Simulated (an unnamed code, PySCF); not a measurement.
# Timings for C4H4N2: r²SCAN and B3LYP

C4H4N2 (SMILES c1cnccn1) has 10 atoms, and is taken here as neutral and with spin multiplicity 3, which need not be its ground state. A run at the B3LYP-D4/def2-TZVP level (210 basis functions) finished in 5.1 min in PySCF, on 4 threads of an Intel Xeon Platinum 8375C (Ice Lake).

Neighbour distances: C–N 1.33 Å, C–C 1.39 Å, C–H 1.08 Å. Single point, run with PySCF 2.14.0. Settings: def2-TZVP (210 functions); unrestricted; density fitting. B3LYP-D4 took 5.1 min on 4 threads of an Intel Xeon Platinum 8375C (Ice Lake). Result: energy −264.30855 hartree.

Another geometry was used too. Neighbour distances: C–N 1.32 Å, C–C 1.39 Å, C–H 1.08 Å. Single point, run with the unnamed code. Settings: def2-SVP (104 functions); unrestricted; no search from other starts; r²SCAN-D4. Result: energy −263.85668 hartree.

The B3LYP-D4/def2-TZVP run was launched with `python input.py`.

Times are wall-clock times, each measured once on a host shared with other jobs, which makes it rough. The results hold for the settings shown, and need not be converged.
